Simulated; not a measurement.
# What PBE and r²SCAN cost for Ti2Co3Sn2

The system is a crystal of composition Ti2Co3Sn2. A run at the r²SCAN level (7 atoms, 12×12×12 k mesh) took 15 min, on 4 threads of an AMD EPYC 7R43 (Zen 3).

Cell: 7 atoms, space group R3m, edges of 7.302 Å, angles of 33.8°, 15.37 Å³ per atom. Single points with forces, stress, bands on a path, DOS, Bader charges, populations and fields on a grid, run with an electronic-structure code. Settings: a 12×12×12 k mesh; spin-polarised. Hardware for each run: 4 threads of an AMD EPYC 7R43 (Zen 3).

| Method | Basis | Gap (eV) | Pressure (GPa) | Largest force (eV/Å) | Net moment (μB) | Wall time | Notes |
| --- | --- | --- | --- | --- | --- | --- | --- |
| PBE | PAW, 420 eV | none | 0.0 | 0.002 | 1.00 | 4.2 min | started from an earlier run |
| PBEsol | PAW, 420 eV | none | −6.3 | 0.099 | 1.00 | 7.1 min |  |
| r²SCAN | PAW, 500 eV | none | −2.1 | 0.248 | 1.00 | 15 min |  |

No ratio to PBE is drawn for r²SCAN, since the runs differ in settings.

The r²SCAN run was launched with `dft run input.yaml --threads 4 --pin off --max-ram 8192MiB --backend cpu --events-out ev --progress --plain --runs-dir out`.

Each time is the wall time of a single run on a host shared with other jobs, which makes it rough. The times of the program are those of a development build of December 2026. With spin, its times can include a search for a lower state. Some runs may not have reached the lowest state. Results belong to these settings; their convergence is not shown here.
